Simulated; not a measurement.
# CH4LiMgN: results and run times by method

CH4LiMgN has 8 atoms, and is taken here as neutral and with spin multiplicity 1. A run at the CCSD(T)/def2-TZVPP level (169 basis functions) finished in 47 s, on 2 threads of an Arm Neoverse V2.

Neighbour distances include: Mg–N 2.12 Å, Li–Mg 2.69 Å, C–N 1.46 Å, Li–N 1.88 Å. Single points, run with an electronic-structure code. Settings: def2-TZVPP (169 functions). Each one ran with 2 threads of an Arm Neoverse V2.
- PBE-D4: 1.7 s; energy −302.63895 hartree
- r²SCAN-D4: 3.6 s; energy −302.81211 hartree
- B3LYP-D4: 2.2 s; energy −302.94823 hartree
- PBE0-D4: 2.2 s; energy −302.66872 hartree, HOMO–LUMO gap 2.57 eV
- ωB97M-V: 8.5 s; energy −302.83698 hartree
- CCSD(T) (3 frozen orbitals): 47 s; energy −302.43517 hartree, correlation energy −0.69521 hartree

On like hardware and at like settings, r²SCAN-D4 took about 2.1 times as long as PBE-D4, ωB97M-V about 5.0 times and CCSD(T) about 27 times.

The CCSD(T) run was launched with `dft run in.yaml --threads 2 --pin off --events-out ev --progress --plain --max-ram 4352MiB`.

Each time is the wall time of a single run on a host shared with other jobs, which makes it rough. The times of the program are those of a development build of December 2026. Unless noted, its times include a search for a lower state from other starts. Results belong to these settings; their convergence is not shown here.
